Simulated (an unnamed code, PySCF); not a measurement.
# What LDA and CCSD(T) cost for C2H5Cl3OSi

C2H5Cl3OSi (SMILES CCO[Si](Cl)(Cl)Cl) has 12 atoms, and is taken here as neutral and with spin multiplicity 1. A run at the CCSD(T)/def2-SVP level (139 basis functions) finished in 24 s in the unnamed code, on 8 threads of an Intel Xeon at 2.5 GHz.

Neighbour distances include: Si–Cl 2.02 to 2.03 Å, Si–O 1.61 Å, C–O 1.43 Å, C–C 1.51 Å. Single points, computed with the unnamed code. Each run used 8 threads of an Intel Xeon at 2.5 GHz.

| Method | Basis | Energy (hartree) | Correlation energy (hartree) | HOMO–LUMO gap (eV) | Dipole (D) | Wall time | Notes |
| --- | --- | --- | --- | --- | --- | --- | --- |
| LDA | def2-TZVPP (331 functions) | −1817.97700 | – | 6.36 | – | 11 s |  |
| revPBE-D4 | def2-TZVPP (331 functions) | −1824.52977 | – | 6.56 | – | 10 s |  |
| B97M-V | def2-TZVPP (331 functions) | −1824.41921 | – | 7.45 | – | 24 s |  |
| r²SCAN-D4 | def2-TZVPP (331 functions) | −1824.67199 | – | 7.27 | 2.15 | 21 s | also forces |
| HSE06-D4 | def2-TZVPP (331 functions) | −1824.08882 | – | 8.31 | – | 17 s |  |
| PBE0-D4 | def2-TZVPP (331 functions) | −1824.12711 | – | 9.09 | – | 16 s |  |
| r²SCAN0-D4 | def2-TZVPP (331 functions) | −1824.64285 | – | 9.59 | – | 18 s |  |
| B2PLYP | def2-TZVPP (331 functions) | −1824.23608 | – | – | – | 24 s | 23 frozen orbitals |
| MP2 | def2-TZVPP (331 functions) | −1822.53150 | −1.25830 | – | – | 18 s | 23 frozen orbitals |
| RPA@PBE | def2-TZVPP (331 functions) | −1823.23297 | −2.04326 | – | – | 14 s | 23 frozen orbitals |
| CCSD(T) | def2-SVP (139 functions) | −1821.54931 | −1.04311 | – | – | 24 s | 23 frozen orbitals |

On like hardware and at like settings, HSE06-D4/def2-TZVPP took about 0.70 times as long as B97M-V/def2-TZVPP, MP2/def2-TZVPP about 0.76 times and RPA@PBE/def2-TZVPP about 0.59 times. A ratio under one can come from fewer iterations or a quieter host. No ratio to B97M-V/def2-TZVPP is drawn for PBE0-D4/def2-TZVPP, B2PLYP/def2-TZVPP or CCSD(T)/def2-SVP, because of different settings or possibly different loads on the hosts.

Another geometry was used too. Neighbour distances include: Si–Cl 2.03 to 2.05 Å, Si–O 1.63 Å, C–O 1.42 Å, C–C 1.51 Å. NMR calculations, run with PySCF 2.14.0 (with in-house routines). Settings: pcSseg-1 (172 functions); density fitting. Each one ran with 1 thread of an Arm Neoverse V2.

| Method | Mean C shielding (ppm) | Mean H shielding (ppm) | HOMO–LUMO gap (eV) | Notes |
| --- | --- | --- | --- | --- |
| KT2 | 141.8 | 28.79 | 6.25 |  |
| PBE0 | 144.1 | 28.93 | 8.92 | also field gradients and fields on a grid |

The CCSD(T)/def2-SVP run was launched with `dft run in.yaml --threads 8 --pin off --events-out ev --progress --plain --max-ram 20889MiB`.

Times are wall-clock times, each measured once on a host shared with other jobs, which makes it rough. The times of the unnamed code are those of a development build of December 2026. Unless noted, its times include a search for a lower state from other starts. The results hold for the settings shown, and need not be converged.
